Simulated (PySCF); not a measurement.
# Timings for C6H9O2P: CAM-B3LYP and PBE0

C6H9O2P (SMILES CP(CO)c1ccco1) has 18 atoms, and is taken here as neutral and with spin multiplicity 1. An NMR calculation at the PBE0/pcSseg-1 level (205 basis functions) needed 22 s in PySCF, on 1 thread of an AMD EPYC 9R45 (Zen 5). Every run below took under a minute.

Neighbour distances include: C–P 1.82 to 1.88 Å, C–O 1.35 to 1.39 Å, C–C 1.36 to 1.43 Å, O–H 0.97 Å. TDDFT calculation with polarisability, run with PySCF 2.14.0 (with in-house routines). Settings: def2-SVPD (262 functions); density fitting; continuum solvent, dichloromethane. CAM-B3LYP (6 singlets) took 42 s on 1 thread of an AMD EPYC 9R45 (Zen 5). Result: lowest singlet excitation 5.74 eV, HOMO–LUMO gap 8.75 eV.

The geometry is the same as above. NMR calculation, run with PySCF 2.14.0 (with in-house routines). Settings: pcSseg-1 (205 functions); density fitting; continuum solvent, water. PBE0 took 22 s on 1 thread of an AMD EPYC 9R45 (Zen 5). Result: mean C shielding 79.7 ppm, mean H shielding 27.18 ppm, HOMO–LUMO gap 6.47 eV.

Each time is the wall time of a single run on a shared host, where other jobs can slow it. Results belong to these settings; their convergence is not shown here.
